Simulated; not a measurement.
Ti3C2: results and run times by method

The system is a crystal of composition Ti3C2. A relaxation of cell and atoms at the r²SCAN level (5 atoms, 6×6×4 k mesh) needed 48 s, on 1 thread of an Intel Xeon 6975P-C (Granite Rapids).

Starting cell: 5 atoms, space group P-3m1, edges of 3.563, 3.563 and 5.543 Å, angles of 90°, 90° and 120°, 12.19 Å³ per atom. Relaxations of cell and atoms, run with an electronic-structure code. Settings: a 6×6×4 k mesh; no spin polarisation.

Method  Basis        Relaxed volume (Å³/atom)  Gap (eV)  Wall time  Hardware
PBE     PAW, 420 eV  12.11                     none      40 s       1 thread, Arm Neoverse V1
r²SCAN  PAW, 500 eV  12.06                     none      48 s       1 thread, Intel Xeon 6975P-C (Granite Rapids)

No cost ratio is given, since the runs differ in hardware and settings.

The r²SCAN run was launched with:
    dft run input.yaml --threads 1 --pin off --max-ram 2560MiB --backend cpu --events-out ev --progress --plain --runs-dir out

Each time is the wall time of a single run on a host shared with other jobs, which makes it rough. The times of the program are those of a development build of December 2026. Results belong to these settings; their convergence is not shown here.
